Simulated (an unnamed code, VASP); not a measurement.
What PBE and HSE06 cost for Al32SO47

The system is a supercell of composition Al32SO47. A run at the HSE06 level (80 atoms, 1×1×1 k mesh) needed 22 s in the unnamed code, on 8 threads of an Intel Xeon 6975P-C (Granite Rapids), building on an earlier run.

Cell: 80 atoms, edges of 10.361 Å, angles of 55.3°, 8.76 Å³ per atom. Single points with forces, run with the unnamed code. Settings: a 1×1×1 k mesh; no spin polarisation. Each run used 8 threads of an Intel Xeon 6975P-C (Granite Rapids).

Method  Basis                         Gap (eV)  Largest force (eV/Å)  Wall time  Notes
PBE     PAW (an earlier set), 420 eV  4.87      0.021                 1.4 s      started from an earlier run
r²SCAN  PAW (an earlier set), 500 eV  5.67      0.125                 4.4 s
HSE06   PAW (an earlier set), 420 eV  6.47      0.155                 22 s       started from an earlier run; also populations and analysis of states

No ratio to PBE is drawn for r²SCAN or HSE06, since the runs differ in settings. The gap is 1.60 eV wider with HSE06 than with PBE.

The cell is the same as above. Single point with forces and stress, run with VASP 6.6.1. Settings: plane waves to 520 eV with PAW (Al, O, S); a 1×1×1 k mesh; no spin polarisation. HSE06 (PRECFOCK = Fast) on one NVIDIA H100 GPU and 4 MPI ranks on an AMD EPYC 7R13 (Zen 3). Result: gap 6.47 eV, pressure −3.6 GPa, largest force 0.137 eV/Å.

The HSE06 (unnamed code) run was launched with:
    dft run input.yaml --threads 8 --pin off --max-ram 18841MiB --backend cpu --events-out ev --progress --plain --runs-dir out

Each time is the wall time of a single run on a shared host, where other jobs can slow it. The unnamed code was a development build of December 2026, and later builds may differ in speed. Gaps lie between the cell's highest filled and lowest empty level on the k mesh. The 1×1×1 mesh is coarse, and a denser one would cost more. Results belong to these settings; their convergence is not shown here.
